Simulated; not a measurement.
# How long does HSE06 take for CuGaSe2?

The system is a crystal of composition CuGaSe2. A run at the HSE06 level (4 atoms, 4×4×4 k mesh) finished in 68 s, on 4 threads of an Arm Neoverse N1.

Cell: 4 atoms, space group R3m, edges of 6.814 Å, angles of 34°, 22.06 Å³ per atom. Single points with forces and stress, computed with an electronic-structure code. Settings: no spin polarisation.
- PBE (plane waves to 420 eV with PAW; 6×6×6 mesh): 4.3 s on 4 threads of an Arm Neoverse N1; no gap, pressure 2.5 GPa, largest force 0.286 eV/Å
- r²SCAN (plane waves to 500 eV with PAW; 6×6×6 mesh): 5.5 s on 2 threads of an Intel Xeon 6975P-C (Granite Rapids); no gap, pressure 0.0 GPa, largest force 0.004 eV/Å
- HSE06 (plane waves to 420 eV with PAW; 4×4×4 mesh; also fields on a grid): 68 s on 4 threads of an Arm Neoverse N1; no gap, pressure 0.9 GPa, largest force 0.244 eV/Å

No ratio to PBE is drawn for r²SCAN or HSE06, since the runs differ in hardware or settings.

The starting cell is the same as above. Relaxation of cell and atoms, computed with an electronic-structure code. Further output: fields on a grid. Settings: plane waves to 420 eV with PAW; a 4×4×4 k mesh; no spin polarisation. HSE06 took 15 min on 2 threads of an Arm Neoverse N1. Result: relaxed volume 22.47 Å³/atom, no gap.

Starting cell: 4 atoms, space group R3m, edges of 6.903 Å, angles of 34°, 22.92 Å³ per atom. Relaxations of cell and atoms, run with an electronic-structure code. Settings: a 6×6×6 k mesh; no spin polarisation. Hardware for each run: 2 threads of an Arm Neoverse N1.
- LDA (plane waves to 420 eV with PAW): 59 s; relaxed volume 20.96 Å³/atom, no gap
- r²SCAN (plane waves to 500 eV with PAW; also fields on a grid): 2.7 min; relaxed volume 22.06 Å³/atom, no gap

No cost ratio is given, since the runs differ in settings.

The HSE06 (single point) run was launched with `dft run input.yaml --threads 4 --pin off --max-ram 3686MiB --backend cpu --events-out ev --progress --plain --runs-dir out`.

Times are wall-clock times, each measured once on a shared host, where other jobs can slow it. The program was a development build of December 2026, and later builds may differ in speed. The 4×4×4 mesh is coarse, and a denser one would cost more. The results hold for the settings shown, and need not be converged.
